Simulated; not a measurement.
# What PBE and r²SCAN cost for BaCoS2

The system is a periodic cell of composition BaCoS2. A run at the r²SCAN level (8 atoms, 4×4×2 k mesh) took 12 s, on 1 thread of an Intel Xeon 6975P-C (Granite Rapids). Every run below took under a minute.

Cell: 8 atoms, edges of 4.573, 4.573 and 8.941 Å, angles of 90°, 90° and 90.5°, 23.37 Å³ per atom. Single point with forces, stress and fields on a grid, computed with an electronic-structure code. Settings: plane waves to 420 eV with PAW (an earlier set); a 6×6×3 k mesh; no spin polarisation. PBE+U (U = 3.3 eV on Co) took 13 s on 2 threads of an Intel Xeon 6975P-C (Granite Rapids). Result: no gap, pressure −5.3 GPa, largest force 1.133 eV/Å.

The forces show that the atoms are well away from equilibrium.

Another cell: 8 atoms, edges of 4.564, 4.564 and 8.924 Å, angles of 90°, 90° and 90.5°, 23.24 Å³ per atom. Single point with forces and stress, computed with an electronic-structure code. Settings: plane waves to 500 eV with PAW; a 4×4×2 k mesh; no spin polarisation. r²SCAN took 12 s on 1 thread of an Intel Xeon 6975P-C (Granite Rapids). Result: no gap, pressure −6.4 GPa, largest force 0.641 eV/Å.

The forces show that the atoms are well away from equilibrium.

The r²SCAN run was launched with `dft run input.yaml --threads 1 --pin off --max-ram 2560MiB --backend cpu --events-out ev --progress --plain --runs-dir out`.

Each time is the wall time of a single run on a shared host, where other jobs can slow it. The times of the program are those of a development build of December 2026. Results belong to these settings; their convergence is not shown here.
